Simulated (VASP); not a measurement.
# NaMgO2: results and run times by method

The system is a crystal of composition NaMgO2. A run at the r²SCAN level (4 atoms, 10×10×10 k mesh) took 4.9 min in VASP, with 1 MPI rank on an Intel Xeon Platinum 8488C (Sapphire Rapids).

Cell: 4 atoms, space group R-3m, edges of 3.118, 3.118 and 5.513 Å, angles of 106.4°, 90° and 120°, 10.97 Å³ per atom. Single points with forces and stress, run with VASP 6.6.1. Settings: no spin polarisation.
- PBEsol (plane waves to 600 eV with PAW (Mg, Na_pv, O); 7×7×7 mesh): 38 s with 1 MPI rank on an AMD EPYC 7R13 (Zen 3); no gap, pressure 0.2 GPa, largest force 0.153 eV/Å
- r²SCAN (plane waves to 660 eV with PAW (Mg, Na_pv, O); 10×10×10 mesh; also fields on a grid): 4.9 min with 1 MPI rank on an Intel Xeon Platinum 8488C (Sapphire Rapids); no gap, pressure −1.1 GPa, largest force 0.172 eV/Å

No cost ratio is given, since the runs differ in hardware and settings. The time of r²SCAN includes a first step with PBE, which took 69 s. A busy host probably lengthened the runs of PBEsol and r²SCAN.

Each step of the r²SCAN run was launched with `mpirun -np 1 vasp_std > vasp.out`.

Each time is the wall time of a single run on a host shared with other jobs, which makes it rough. Results belong to these settings; their convergence is not shown here.
